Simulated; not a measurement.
The cost of calculations on C3H11AlN

C3H11AlN has 16 atoms, and is taken here as neutral and with spin multiplicity 2. A run at the CCSD(T)/def2-TZVPP level (320 basis functions) took 41 s, on one NVIDIA H100 GPU and 4 threads of an AMD EPYC 7R13 (Zen 3). Every run below took under a minute.

Neighbour distances: Al–N 1.82 Å, Al–C 1.97 to 2.26 Å, N–H 1.01 Å, C–H 1.08 to 1.10 Å. The geometry need not be a minimum. Single points, computed with an electronic-structure code. Settings: unrestricted.

Method     Basis                       Energy (hartree)  Correlation energy (hartree)  Wall time  Hardware                                            Notes
BLYP-D4    def2-TZVPP (320 functions)  −418.12335        –                             2.6 s      1 × NVIDIA H100 + 4 threads, AMD EPYC 7R13 (Zen 3)
PBE-D4     def2-TZVPP (320 functions)  −417.81822        –                             4.3 s      1 × NVIDIA H100 + 4 threads, AMD EPYC 7R13 (Zen 3)
B97M-V     def2-TZVPP (320 functions)  −418.12858        –                             3.7 s      1 × NVIDIA H100 + 4 threads, AMD EPYC 7R13 (Zen 3)
r²SCAN-D4  def2-TZVPP (320 functions)  −418.06431        –                             2.6 s      1 × NVIDIA H100 + 4 threads, AMD EPYC 7R13 (Zen 3)
HF         STO-3G (40 functions)       −411.37026        –                             0.25 s     4 threads, AMD EPYC 7R13 (Zen 3)
B3LYP-D4   def2-TZVPP (320 functions)  −418.24729        –                             3.7 s      1 × NVIDIA H100 + 4 threads, AMD EPYC 7R13 (Zen 3)
PBE0-D4    def2-TZVPP (320 functions)  −417.86518        –                             2.2 s      1 × NVIDIA H100 + 4 threads, AMD EPYC 7R13 (Zen 3)
ωB97M-V    def2-TZVPP (320 functions)  −418.06140        –                             7.0 s      1 × NVIDIA H100 + 4 threads, AMD EPYC 7R13 (Zen 3)
B2PLYP     def2-TZVPP (320 functions)  −417.90548        –                             4.2 s      1 × NVIDIA H100 + 4 threads, AMD EPYC 7R13 (Zen 3)  9 frozen orbitals
MP2        def2-QZVPP (628 functions)  −417.34661        −0.88579                      14 s       1 × NVIDIA H100 + 4 threads, AMD EPYC 7R13 (Zen 3)  9 frozen orbitals
RPA@PBE    def2-TZVPP (320 functions)  −417.83826        −1.45956                      7.0 s      1 × NVIDIA H100 + 4 threads, AMD EPYC 7R13 (Zen 3)  9 frozen orbitals
CCSD(T)    def2-TZVPP (320 functions)  −417.37311        −0.92871                      41 s       1 × NVIDIA H100 + 4 threads, AMD EPYC 7R13 (Zen 3)  9 frozen orbitals

No ratio to PBE-D4/def2-TZVPP is drawn for the higher levels, because of different settings or searches for a lower state.

The CCSD(T)/def2-TZVPP run was launched with:
    dft run in.yaml --threads 4 --pin off --events-out ev --progress --plain --max-ram 41984MiB --backend cuda --devices 0, --max-vram 37GiB

Times are wall-clock times, each measured once on a shared host, where other jobs can slow it. Other jobs may have used the GPU too. The times of the program are those of a development build of December 2026. Unless noted, its times include a search for a lower state from other starts. The results hold for the settings shown, and need not be converged.
